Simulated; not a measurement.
# LiScSe2: results and run times by method

The system is a crystal of composition LiScSe2. A run at the HSE06 level (8 atoms, 4×4×4 k mesh) took 86 s, on one NVIDIA H100 GPU and 2 threads of an AMD EPYC 7R13 (Zen 3).

Cell: 8 atoms, space group I4_1/amd, edges of 6.767 Å, angles of 132.8°, 132.8° and 69°, 20.48 Å³ per atom. Single points with forces, stress and bands on a path, run with an electronic-structure code. Settings: no spin polarisation.

| Method | Basis | k mesh | Gap (eV) | Pressure (GPa) | Largest force (eV/Å) | Wall time | Hardware | Notes |
| --- | --- | --- | --- | --- | --- | --- | --- | --- |
| PBE | PAW, 420 eV | 6×6×6 | 0.92 | 0.6 | 0.061 | 12 s | 2 threads, AMD EPYC 7R13 (Zen 3) |  |
| r²SCAN | PAW, 500 eV | 6×6×6 | 1.28 | 0.0 | 0.002 | 17 s | 2 threads, AMD EPYC 7R13 (Zen 3) | also fields on a grid |
| HSE06 | PAW, 420 eV | 4×4×4 | 1.79 | −0.4 | 0.027 | 86 s | 1 × NVIDIA H100 + 2 threads, AMD EPYC 7R13 (Zen 3) |  |
| PBE0 | PAW, 420 eV | 4×4×4 | 2.45 | −0.4 | 0.029 | 3.6 min | 1 × NVIDIA H100 + 2 threads, AMD EPYC 7R13 (Zen 3) |  |

No ratio to PBE is drawn for r²SCAN, HSE06 or PBE0, since the runs differ in hardware or settings.

Starting cell: 8 atoms, space group I4_1/amd, edges of 6.777 Å, angles of 132.7°, 132.7° and 69.1°, 20.63 Å³ per atom. Relaxation of cell and atoms, computed with an electronic-structure code. Settings: plane waves to 500 eV with PAW; a 6×6×6 k mesh; no spin polarisation. r²SCAN took 53 s on 2 threads of an AMD EPYC 7R13 (Zen 3). Result: relaxed volume 20.48 Å³/atom, gap 1.28 eV.

The r²SCAN (relaxation) run was launched with `dft run input.yaml --threads 2 --pin off --max-ram 29491MiB --backend cpu --events-out ev --progress --plain --runs-dir out`.

Times are wall-clock times, each measured once on a shared host, where other jobs can slow it. Other jobs may have used the GPU too. The times of the program are those of a development build of December 2026. Gaps are read on the k mesh, which can miss the band edges. The results hold for the settings shown, and need not be converged.
